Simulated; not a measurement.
What PBE and HSE06 cost for Hg2SO

The system is a crystal of composition Hg2SO. A run at the HSE06 level (4 atoms, 4×4×4 k mesh) needed 28 s, on 4 threads of an Arm Neoverse V1.

Cell: 4 atoms, space group R3m, edges of 6.907 Å, angles of 32.9°, 21.58 Å³ per atom. Single points with forces and stress, computed with an electronic-structure code. Settings: no spin polarisation.

Method  Basis        k mesh  Gap (eV)  Pressure (GPa)  Largest force (eV/Å)  Wall time  Hardware                    Notes
PBE     PAW, 420 eV  8×8×8   none      2.6             0.121                 15 s       2 threads, Arm Neoverse V1  also bands on a path and fields on a grid
r²SCAN  PAW, 500 eV  6×6×6   none      0.0             0.015                 18 s       2 threads, Arm Neoverse N1
HSE06   PAW, 420 eV  4×4×4   none      −0.2            0.098                 28 s       4 threads, Arm Neoverse V1

No ratio to PBE is drawn for r²SCAN or HSE06, since the runs differ in hardware and settings.

Starting cell: 4 atoms, space group R3m, edges of 6.962 Å, angles of 33.2°, 22.47 Å³ per atom. Relaxation of cell and atoms, run with an electronic-structure code. Further output: fields on a grid. Settings: plane waves to 500 eV with PAW; an 8×8×8 k mesh; no spin polarisation. r²SCAN took 2.4 min on 2 threads of an Arm Neoverse V1. Result: relaxed volume 21.58 Å³/atom, no gap.

The HSE06 run was launched with:
    dft run input.yaml --threads 4 --pin off --max-ram 3686MiB --backend cpu --events-out ev --progress --plain --runs-dir out

Each time is the wall time of a single run on a shared host, where other jobs can slow it. The times of the program are those of a development build of December 2026. The 4×4×4 mesh is coarse, and a denser one would cost more. The results hold for the settings shown, and need not be converged.
